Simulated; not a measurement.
# What r²SCAN and CCSD(T) cost for CH3FGa

CH3FGa (SMILES [CH3][Ga+][F]) has 6 atoms, and is taken here with a charge of +1 and with spin multiplicity 1. A run at the CCSD(T)/def2-TZVPP level (152 basis functions) needed 47 s, on 1 thread of an Arm Neoverse V1. Every run below took under a minute.

Neighbour distances: Ga–F 1.71 Å, Ga–C 1.92 Å, C–H 1.10 Å. Single points, computed with an electronic-structure code. Each one ran with 1 thread of an Arm Neoverse V1.

| Method | Basis | Energy (hartree) | Correlation energy (hartree) | HOMO–LUMO gap (eV) | Wall time | Notes |
| --- | --- | --- | --- | --- | --- | --- |
| PBE0 | def2-TZVPD (158 functions) | −2064.01728 | – | 8.72 | 5.7 s | also forces |
| CCSD(T) | def2-TZVPP (152 functions) | −2062.79085 | −0.65718 | – | 47 s | 11 frozen orbitals |

No cost ratio is given, since the runs differ in settings.

Another geometry was used too. Neighbour distances: Ga–F 1.72 Å, Ga–C 2.08 Å, C–H 1.09 to 1.10 Å. Single point, run with an electronic-structure code. Settings: def2-SVP (75 functions); no search from other starts. r²SCAN-D4 took 1.9 s on 1 thread of an Arm Neoverse V1. Result: energy −2063.91230 hartree.

The CCSD(T)/def2-TZVPP run was launched with `dft run input.yaml --threads 1 --pin off --max-ram 2610MiB --events-out events.jsonl --progress --plain --runs-dir runs`.

Times are wall-clock times, each measured once on a host shared with other jobs, which makes it rough. The program was a development build of December 2026, and later builds may differ in speed. Unless noted, its times include a search for a lower state from other starts. The results hold for the settings shown, and need not be converged.
